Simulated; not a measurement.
# The cost of calculations on Ca2TiO4

The system is a crystal of composition Ca2TiO4. A run at the r²SCAN level (14 atoms, 4×4×8 k mesh) took 36 s, on 1 thread of an Intel Xeon 6975P-C (Granite Rapids). Every run below took under five minutes.

Cell: 14 atoms, space group Pbam, edges of 5.699, 9.575 and 3.173 Å, angles of 90°, 12.37 Å³ per atom. Single points with forces and stress, computed with an electronic-structure code. Settings: a 4×4×8 k mesh; no spin polarisation. Each run used 1 thread of an Intel Xeon 6975P-C (Granite Rapids).

| Method | Basis | Gap (eV) | Pressure (GPa) | Largest force (eV/Å) | Wall time | Notes |
| --- | --- | --- | --- | --- | --- | --- |
| PBE | PAW, 420 eV | 2.65 | 0.0 | 0.004 | 1.7 min | also bands on a path, DOS and populations |
| r²SCAN | PAW, 500 eV | 3.03 | −3.5 | 0.183 | 36 s |  |

No ratio is drawn from the two times, since the runs differ in settings.

The r²SCAN run was launched with `dft run input.yaml --threads 1 --pin off --max-ram 2560MiB --backend cpu --events-out ev --progress --plain --runs-dir out`.

Times are wall-clock times, each measured once on a shared host, where other jobs can slow it. The program was a development build of December 2026, and later builds may differ in speed. Gaps are read on the k mesh, which can miss the band edges. Results belong to these settings; their convergence is not shown here.
